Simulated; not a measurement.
# C3H7NOSi: results and run times by method

C3H7NOSi (SMILES C=NC=CO[SiH3]) has 13 atoms, and is taken here as neutral and with spin multiplicity 1. A run at the r²SCAN-D4/def2-SVP level (123 basis functions) finished in 2.9 s, on 2 threads of an Intel Xeon at 2.7 GHz. Every run below took under ten seconds.

Neighbour distances include: Si–O 1.63 Å, C–O 1.34 Å, C–N 1.26 to 1.37 Å, C–C 1.34 Å. Single points, run with an electronic-structure code. Hardware for each run: 2 threads of an Intel Xeon at 2.7 GHz.

| Method | Basis | Energy (hartree) | Wall time | Notes |
| --- | --- | --- | --- | --- |
| r²SCAN-D4 | def2-SVP (123 functions) | −537.52032 | 2.9 s | no search from other starts |
| HF | STO-3G (41 functions) | −529.40048 | 0.57 s |  |

No cost ratio is given, since the runs differ in settings.

The r²SCAN-D4/def2-SVP run was launched with `dft run input.yaml --threads 2 --pin off --max-ram 4350MiB --events-out events.jsonl --progress --plain --runs-dir runs`.

Times are wall-clock times, each measured once on a shared host, where other jobs can slow it. The program was a development build of December 2026, and later builds may differ in speed. Unless noted, its times include a search for a lower state from other starts. Results belong to these settings; their convergence is not shown here.
